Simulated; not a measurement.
# The cost of calculations on CoCl2

CoCl2 has 3 atoms, and is taken here with a charge of +1 and with spin multiplicity 1. A run at the PBE0-D4/def2-TZVP level (119 basis functions) needed 16 s, on 4 threads of an Arm Neoverse V1.

Neighbour distances: Co–Cl 2.08 Å. Single points, run with an electronic-structure code. Settings: def2-TZVP (119 functions). Each one ran with 4 threads of an Arm Neoverse V1.

| Method | Energy (hartree) | HOMO–LUMO gap (eV) | Wall time | Notes |
| --- | --- | --- | --- | --- |
| PBE-D4 | −2302.27422 | – | 4.1 s | no search from other starts; started from an earlier run |
| r²SCAN-D4 | −2302.78091 | 0.57 | 23 s | no search from other starts; started from an earlier run |
| PBE0-D4 | −2302.28733 | 3.32 | 16 s |  |

No ratio to PBE-D4 is drawn for r²SCAN-D4 or PBE0-D4, because of different settings or a start from an earlier run.

The PBE0-D4 run was launched with `dft run in.yaml --threads 4 --pin off --events-out ev --progress --plain --max-ram 3916MiB`.

Each time is the wall time of a single run on a shared host, where other jobs can slow it. The program was a development build of December 2026, and later builds may differ in speed. Unless noted, its times include a search for a lower state from other starts. Results belong to these settings; their convergence is not shown here.
